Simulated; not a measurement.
# C2HOSe at 2 levels of theory: results, times and hardware

C2HOSe (SMILES [C][SeH][C][O]) has 5 atoms, and is taken here as neutral and with spin multiplicity 2. A run at the r²SCAN-D4/def2-SVP level (79 basis functions) finished in 4.8 s, on 1 thread of an Arm Neoverse V1.

Neighbour distances: C–Se 1.74 to 2.41 Å, C–O 1.13 Å, Se–H 1.50 Å. Single points, run with an electronic-structure code. Settings: unrestricted. Each run used 1 thread of an Arm Neoverse V1.

| Method | Basis | Energy (hartree) | Wall time | Notes |
| --- | --- | --- | --- | --- |
| r²SCAN-D4 | def2-SVP (79 functions) | −2552.87893 | 4.8 s | no search from other starts |
| HF | STO-3G (34 functions) | −2522.54589 | 1.4 s |  |

No cost ratio is given, since the runs differ in settings.

The r²SCAN-D4/def2-SVP run was launched with `dft run input.yaml --threads 1 --pin off --max-ram 2610MiB --events-out events.jsonl --progress --plain --runs-dir runs`.

Each time is the wall time of a single run on a shared host, where other jobs can slow it. The program was a development build of December 2026, and later builds may differ in speed. Unless noted, its times include a search for a lower state from other starts. Results belong to these settings; their convergence is not shown here.
